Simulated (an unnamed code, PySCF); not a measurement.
Timings for Ge2H3ClF2: PBE0

Ge2H3ClF2 (SMILES [F][Ge]([F])([Cl])[GeH3]) has 8 atoms, and is taken here as neutral and with spin multiplicity 1. An NMR calculation at the PBE0/pcSseg-2 level (283 basis functions) took 48 s in PySCF, on 1 thread of an Arm Neoverse V2.

Neighbour distances: Ge–Ge 2.41 Å, Ge–Cl 2.14 Å, Ge–F 1.73 Å, Ge–H 1.53 Å. NMR calculation with field gradients, computed with PySCF 2.14.0 (with in-house routines). Settings: pcSseg-2 (283 functions); density fitting. PBE0 took 48 s on 1 thread of an Arm Neoverse V2. Result: mean H shielding 27.20 ppm, HOMO–LUMO gap 7.97 eV.

Neighbour distances at the start: Ge–Ge 2.40 Å, Ge–Cl 2.22 Å, Ge–F 1.68 Å, Ge–H 1.55 Å. Geometry optimisation, computed with the unnamed code. Settings: def2-SVP (125 functions); PBE. Result: energy −4813.98424 hartree, dipole 3.43 D.

Each time is the wall time of a single run on a shared host, where other jobs can slow it. Results belong to these settings; their convergence is not shown here.
